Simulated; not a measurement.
Timings for AlPNH: PBE, RPA@PBE and more

AlPNH has 4 atoms, and is taken here as neutral and with spin multiplicity 1. A run at the RPA@PBE/cc-pVDZ level (55 basis functions) took 69 s, on 1 thread of an Intel Xeon at 2.5 GHz. Every run below took under five minutes.

Neighbour distances: P–N 1.53 Å, Al–N 1.77 Å, Al–H 1.59 Å. Single points, computed with an electronic-structure code. Settings: cc-pVDZ (55 functions); unrestricted. Each run used 1 thread of an Intel Xeon at 2.5 GHz.

Method   Energy (hartree)  Correlation energy (hartree)  Wall time  Notes
PBE      −638.71813        –                             52 s
r²SCAN   −638.98992        –                             94 s
HF       −637.64673        –                             24 s
B3LYP    −639.10986        –                             56 s
PBE0     −638.76098        –                             38 s
ωB97M-V  −639.01514        –                             2.2 min
B2PLYP   −638.77053        –                             44 s       11 frozen orbitals
MP2      −637.94475        −0.29806                      34 s       11 frozen orbitals; density fitting
RPA@PBE  −638.13819        −0.56680                      69 s       11 frozen orbitals

No ratio to PBE is drawn for the higher levels, because of different settings or searches for a lower state. ⟨S²⟩ of the unrestricted determinant reaches 1.10, against 0.00 for a pure spin state. A busy host probably lengthened several of these runs.

The RPA@PBE run was launched with:
    dft run in.yaml --threads 1 --pin off --events-out ev --progress --plain --max-ram 2393MiB

Times are wall-clock times, each measured once on a host shared with other jobs, which makes it rough. The program was a development build of December 2026, and later builds may differ in speed. Unless noted, its times include a search for a lower state from other starts. Results belong to these settings; their convergence is not shown here.
